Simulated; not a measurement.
# How long does CCSD(T) take for BSiH2Br?

BSiH2Br (SMILES [SiH2]=BBr) has 5 atoms, and is taken here as neutral and with spin multiplicity 1. A run at the CCSD(T)/def2-TZVPP level (149 basis functions) took 29 s, on 2 threads of an Arm Neoverse V1.

Neighbour distances: B–Br 1.83 Å, B–Si 1.87 Å, Si–H 1.49 Å. Single points, run with an electronic-structure code. Settings: def2-TZVPP (149 functions). Hardware for each run: 2 threads of an Arm Neoverse V1.
- PBE-D4: 1.6 s; energy −2889.07652 hartree
- r²SCAN-D4: 4.0 s; energy −2889.58971 hartree
- B3LYP-D4: 2.7 s; energy −2889.70893 hartree
- PBE0-D4: 2.4 s; energy −2889.19242 hartree, HOMO–LUMO gap 3.35 eV
- ωB97M-V: 9.0 s; energy −2889.46268 hartree
- CCSD(T) (15 frozen orbitals): 29 s; energy −2887.67981 hartree, correlation energy −0.54429 hartree

With matching settings and hardware, r²SCAN-D4 took about 2.5 times as long as PBE-D4, ωB97M-V about 5.6 times and CCSD(T) about 18 times.

The CCSD(T) run was launched with `dft run in.yaml --threads 2 --pin off --events-out ev --progress --plain --max-ram 4352MiB`.

Times are wall-clock times, each measured once on a shared host, where other jobs can slow it. The program was a development build of December 2026, and later builds may differ in speed. Unless noted, its times include a search for a lower state from other starts. The results hold for the settings shown, and need not be converged.
